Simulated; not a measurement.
What PBE and CCSD(T) cost for CH5S2

CH5S2 (SMILES SC[SH2+]) has 8 atoms, and is taken here with a charge of +1 and with spin multiplicity 1. A run at the CCSD(T)/def2-TZVPP level (185 basis functions) needed 34 s, on 2 threads of an Arm Neoverse V2. Every run below took under a minute.

Neighbour distances: C–S 1.78 to 1.86 Å, S–H 1.34 to 1.36 Å, C–H 1.09 Å. Single points, computed with an electronic-structure code. Settings: def2-TZVPP (185 functions). Each run used 2 threads of an Arm Neoverse V2.

Method     Energy (hartree)  Correlation energy (hartree)  HOMO–LUMO gap (eV)  Wall time  Notes
PBE-D4     −836.84044        –                             –                   1.9 s
r²SCAN-D4  −837.15439        –                             –                   4.0 s
B3LYP-D4   −837.28131        –                             –                   2.8 s
PBE0-D4    −836.91094        –                             6.09                2.6 s
ωB97M-V    −837.15698        –                             –                   8.0 s
CCSD(T)    −836.19898        −0.60382                      –                   34 s       11 frozen orbitals

With matching settings and hardware, r²SCAN-D4 took about 2.2 times as long as PBE-D4, ωB97M-V about 4.3 times and CCSD(T) about 18 times.

The CCSD(T) run was launched with:
    dft run in.yaml --threads 2 --pin off --events-out ev --progress --plain --max-ram 4352MiB

Times are wall-clock times, each measured once on a shared host, where other jobs can slow it. The program was a development build of December 2026, and later builds may differ in speed. Unless noted, its times include a search for a lower state from other starts. The results hold for the settings shown, and need not be converged.
